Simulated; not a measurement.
# How long does r²SCAN take for Ir2ZnGa?

The system is a crystal of composition Ir2ZnGa. A relaxation of cell and atoms at the r²SCAN level (4 atoms, 14×14×14 k mesh) finished in 2.4 min, on 1 thread of an Arm Neoverse V1. Every run below took under five minutes.

Starting cell: 4 atoms, space group Fm-3m, edges of 4.298 Å, angles of 60°, 14.04 Å³ per atom. Relaxations of cell and atoms, run with an electronic-structure code. Settings: a 14×14×14 k mesh; no spin polarisation. Each one ran with 1 thread of an Arm Neoverse V1.

| Method | Basis | Relaxed volume (Å³/atom) | Gap (eV) | Wall time |
| --- | --- | --- | --- | --- |
| PBE | PAW, 420 eV | 14.02 | none | 45 s |
| r²SCAN | PAW, 500 eV | 13.61 | none | 2.4 min |

No ratio is drawn from the two times, since the runs differ in settings.

The r²SCAN run was launched with `dft run input.yaml --threads 1 --pin off --max-ram 2560MiB --backend cpu --events-out ev --progress --plain --runs-dir out`.

Times are wall-clock times, each measured once on a host shared with other jobs, which makes it rough. The times of the program are those of a development build of December 2026. The results hold for the settings shown, and need not be converged.
